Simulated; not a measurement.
# Timings for GeSiHF2: r²SCAN, CCSD(T) and more

GeSiHF2 (SMILES F[Si](F)=[GeH+]) has 5 atoms, and is taken here with a charge of +1 and with spin multiplicity 1. A run at the CCSD(T)/def2-TZVP level (153 basis functions) took 27 s, on 1 thread of an Intel Xeon 6975P-C (Granite Rapids). Every run below took under a minute.

Neighbour distances: Ge–Si 2.54 Å, Si–F 1.58 Å, Ge–H 1.60 Å. Single points, run with an electronic-structure code. Each one ran with 1 thread of an Intel Xeon 6975P-C (Granite Rapids).

| Method | Basis | Energy (hartree) | Correlation energy (hartree) | HOMO–LUMO gap (eV) | Wall time | Notes |
| --- | --- | --- | --- | --- | --- | --- |
| PBE0 | def2-TZVPD (186 functions) | −2566.09245 | – | 4.51 | 5.7 s | also forces |
| CCSD(T) | def2-TZVP (153 functions) | −2564.51864 | −0.84803 | – | 27 s | 16 frozen orbitals |

No ratio is drawn from the two times, since the runs differ in settings.

Another geometry was used too. Neighbour distances: Ge–Si 2.56 Å, Si–F 1.57 to 1.61 Å, Ge–H 1.62 Å. Single point, computed with an electronic-structure code. Settings: def2-SVP (83 functions); no search from other starts. r²SCAN-D4 took 1.1 s on 1 thread of an Intel Xeon 6975P-C (Granite Rapids). Result: energy −2565.90434 hartree, HOMO–LUMO gap 3.46 eV.

The CCSD(T)/def2-TZVP run was launched with `dft run input.yaml --threads 1 --pin off --max-ram 2610MiB --events-out events.jsonl --progress --plain --runs-dir runs`.

Times are wall-clock times, each measured once on a host shared with other jobs, which makes it rough. The times of the program are those of a development build of December 2026. Unless noted, its times include a search for a lower state from other starts. Results belong to these settings; their convergence is not shown here.
